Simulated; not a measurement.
# The cost of calculations on CH3OS

CH3OS (SMILES OC[S-]) has 6 atoms, and is taken here with a charge of −1 and with spin multiplicity 1. A run at the CCSD(T)/def2-TZVPPD level (179 basis functions) took 34 s, on 2 threads of an Arm Neoverse V2.

Neighbour distances: C–S 1.79 Å, C–O 1.44 Å, O–H 0.97 Å, C–H 1.10 Å. Single points, computed with an electronic-structure code. Settings: def2-TZVPPD (179 functions). Hardware for each run: 2 threads of an Arm Neoverse V2.

| Method | Energy (hartree) | Correlation energy (hartree) | HOMO–LUMO gap (eV) | Wall time | Notes |
| --- | --- | --- | --- | --- | --- |
| PBE-D4 | −513.12309 | – | – | 1.6 s |  |
| r²SCAN-D4 | −513.33050 | – | – | 3.5 s |  |
| B3LYP-D4 | −513.44937 | – | – | 2.3 s |  |
| PBE0-D4 | −513.15524 | – | 4.38 | 2.0 s |  |
| ωB97M-V | −513.35510 | – | – | 7.5 s |  |
| CCSD(T) | −512.73509 | −0.66212 | – | 34 s | 7 frozen orbitals |

On like hardware and at like settings, r²SCAN-D4 took about 2.2 times as long as PBE-D4, ωB97M-V about 4.8 times and CCSD(T) about 22 times.

The CCSD(T) run was launched with `dft run in.yaml --threads 2 --pin off --events-out ev --progress --plain --max-ram 4352MiB`.

Times are wall-clock times, each measured once on a host shared with other jobs, which makes it rough. The times of the program are those of a development build of December 2026. Unless noted, its times include a search for a lower state from other starts. The results hold for the settings shown, and need not be converged.
